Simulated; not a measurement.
# Timings for C4H11InO: PBE, CCSD(T) and more

C4H11InO has 17 atoms, and is taken here as neutral and with spin multiplicity 1. A run at the CCSD(T)/def2-SVP level (151 basis functions) took 52 s, on 4 threads of an Arm Neoverse V2, building on an earlier run. Every run below took under a minute.

Neighbour distances include: In–O 2.03 Å, In–C 2.17 to 2.18 Å, C–O 1.40 Å, C–C 1.53 Å. Single points, computed with an electronic-structure code. Settings: no search from other starts. Hardware for each run: 4 threads of an Arm Neoverse V2.

| Method | Basis | Energy (hartree) | Correlation energy (hartree) | HOMO–LUMO gap (eV) | Dipole (D) | Wall time | Notes |
| --- | --- | --- | --- | --- | --- | --- | --- |
| PBE-D4 | def2-TZVP (271 functions) | −424.20169 | – | 3.96 | 2.13 | 3.8 s | core potential; started from an earlier run; also forces |
| B97M-V | def2-TZVP (271 functions) | −424.47663 | – | 4.32 | – | 16 s | core potential; started from an earlier run |
| r²SCAN-D4 | def2-TZVP (271 functions) | −424.43286 | – | 4.46 | – | 6.5 s | core potential; started from an earlier run |
| HF | STO-3G (63 functions) | −5912.78469 | – | 13.22 | – | 0.45 s |  |
| HSE06-D4 | def2-TZVP (271 functions) | −424.21019 | – | 5.32 | – | 5.5 s | core potential; started from an earlier run |
| PBE0-D4 | def2-TZVP (271 functions) | −424.22582 | – | 6.07 | – | 6.5 s | core potential; started from an earlier run |
| B2PLYP | def2-TZVP (271 functions) | −424.07013 | – | – | – | 9.5 s | 9 frozen orbitals; core potential; started from an earlier run |
| MP2 | def2-TZVP (271 functions) | −423.24791 | −1.21621 | – | – | 6.0 s | 9 frozen orbitals; core potential; started from an earlier run |
| CCSD(T) | def2-SVP (151 functions) | −422.72005 | −0.95958 | – | – | 52 s | 9 frozen orbitals; core potential; started from an earlier run |

No ratio to PBE-D4/def2-TZVP is drawn for the higher levels, since the runs differ in settings.

The CCSD(T)/def2-SVP run was launched with `dft run in.yaml --threads 4 --pin off --events-out ev --progress --plain --max-ram 4787MiB`.

Each time is the wall time of a single run on a shared host, where other jobs can slow it. The program was a development build of December 2026, and later builds may differ in speed. The results hold for the settings shown, and need not be converged.
